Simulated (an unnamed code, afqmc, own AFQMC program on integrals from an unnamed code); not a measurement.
# Timings for GaBr: PBE, CCSD(T) and more

GaBr has 2 atoms, and is taken here with a charge of −1 and with spin multiplicity 4, which need not be its ground state. A run at the CCSD(T)/def2-QZVPPD level (193 basis functions) finished in 4.5 min in the unnamed code, on 1 thread of an Arm Neoverse V1.

Neighbour distances: Ga–Br 2.42 Å. Single points, computed with the unnamed code.

| Method | Basis | Energy (hartree) | Correlation energy (hartree) | Wall time | Hardware | Notes |
| --- | --- | --- | --- | --- | --- | --- |
| LDA | aug-cc-pVDZ (72 functions) | −4492.33045 | – | 14 s | 1 thread, Arm Neoverse N1 | unrestricted |
| PBE | aug-cc-pVDZ (72 functions) | −4498.24850 | – | 24 s | 1 thread, Arm Neoverse N1 | unrestricted |
| B97M-V | aug-cc-pVDZ (72 functions) | −4498.07783 | – | 2.4 min | 1 thread, Arm Neoverse N1 | unrestricted |
| r²SCAN | aug-cc-pVDZ (72 functions) | −4498.90367 | – | 46 s | 1 thread, Arm Neoverse N1 | unrestricted |
| HF | aug-cc-pVDZ (72 functions) | −4495.61138 | – | 19 s | 1 thread, Arm Neoverse N1 | unrestricted |
| B3LYP | aug-cc-pVDZ (72 functions) | −4499.00134 | – | 28 s | 1 thread, Arm Neoverse N1 | unrestricted |
| PBE0 | aug-cc-pVDZ (72 functions) | −4498.37898 | – | 16 s | 1 thread, Arm Neoverse N1 | unrestricted |
| ωB97M-V | aug-cc-pVDZ (72 functions) | −4498.67642 | – | 29 s | 1 thread, Arm Neoverse N1 | unrestricted |
| B2PLYP | aug-cc-pVDZ (72 functions) | −4498.07770 | – | 12 s | 1 thread, Arm Neoverse N1 | 28 frozen orbitals; unrestricted |
| MP2 | aug-cc-pVDZ (72 functions) | −4495.76222 | −0.15250 | 11 s | 1 thread, Arm Neoverse N1 | 28 frozen orbitals; restricted open-shell |
| RPA@PBE | aug-cc-pVDZ (72 functions) | −4495.85431 | −0.28219 | 40 s | 1 thread, Arm Neoverse N1 | 28 frozen orbitals; unrestricted |
| CCSD(T) | aug-cc-pVDZ (72 functions) | −4495.78572 | −0.17433 | 24 s | 1 thread, Arm Neoverse N1 | 28 frozen orbitals; unrestricted |
| CCSD(T) | def2-QZVPPD (193 functions) | −4496.00741 | −0.24757 | 4.5 min | 1 thread, Arm Neoverse V1 | 28 frozen orbitals; unrestricted |
| CCSDT(Q) | aug-cc-pVDZ (72 functions) | −4495.78684 | −0.17546 | 1.7 min | 1 thread, Arm Neoverse N1 | 28 frozen orbitals; unrestricted |

No ratio to PBE/aug-cc-pVDZ is drawn for the higher levels, because of different hardware or settings or searches for a lower state. The highest filled level lies above zero in at least one run, where the extra charge is then held only by the finite basis. CCSDT(Q)/aug-cc-pVDZ lies 1.12 millihartree below CCSD(T)/aug-cc-pVDZ.

The geometry is the same as above. Single point, computed with afqmc (an in-house AFQMC program). Settings: aug-cc-pVDZ (72 functions); unrestricted; 11 correlated electrons; integrals made beforehand. AFQMC/HF (phaseless, with the HF trial state; statistical error 2.41 millihartree) result: energy −4495.78395 hartree.

The CCSD(T)/def2-QZVPPD run was launched with `dft run in.yaml --threads 1 --pin off --events-out ev --progress --plain --max-ram 1843MiB`.

Times are wall-clock times, each measured once on a host shared with other jobs, which makes it rough. The unnamed code was a development build of December 2026, and later builds may differ in speed. Unless noted, its times include a search for a lower state from other starts. Results belong to these settings; their convergence is not shown here.
